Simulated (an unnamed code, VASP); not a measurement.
# Zr3N3F at 2 levels of theory: results, times and hardware

The system is a slab of composition Zr3N3F. A run at the r²SCAN level (7 atoms, 9×9×1 k mesh) finished in 25 s in the unnamed code, on 4 threads of an Intel Xeon Platinum 8259CL (Cascade Lake).

Cell: 7 atoms, edges of 3.249, 3.249 and 20.113 Å, angles of 90°. Single point with forces and stress, run with VASP 6.6.1. Settings: plane waves to 520 eV with PAW (F, N, Zr_sv); an 8×8×1 k mesh; no spin polarisation; PBE, with 1 MPI rank on an AMD EPYC (Zen 5). Result: no gap, largest force 5.355 eV/Å.

The forces show that the atoms are well away from equilibrium.

Another structure of this composition: 7 atoms, edges of 3.243, 3.243 and 25.620 Å, angles of 90°, 90° and 120°. Single point with forces, stress and fields on a grid, computed with the unnamed code. Settings: plane waves to 500 eV with PAW; a 9×9×1 k mesh; no spin polarisation. r²SCAN took 25 s on 4 threads of an Intel Xeon Platinum 8259CL (Cascade Lake). Result: gap 0.07 eV, largest force 15.679 eV/Å.

The forces show that the atoms are well away from equilibrium.

The r²SCAN run was launched with `dft run input.yaml --threads 4 --pin off --max-ram 10240MiB --backend cpu --events-out ev --progress --plain --runs-dir out`.

Times are wall-clock times, each measured once on a host shared with other jobs, which makes it rough. The unnamed code was a development build of December 2026, and later builds may differ in speed. Gaps lie between the cell's highest filled and lowest empty level on the k mesh. The results hold for the settings shown, and need not be converged.
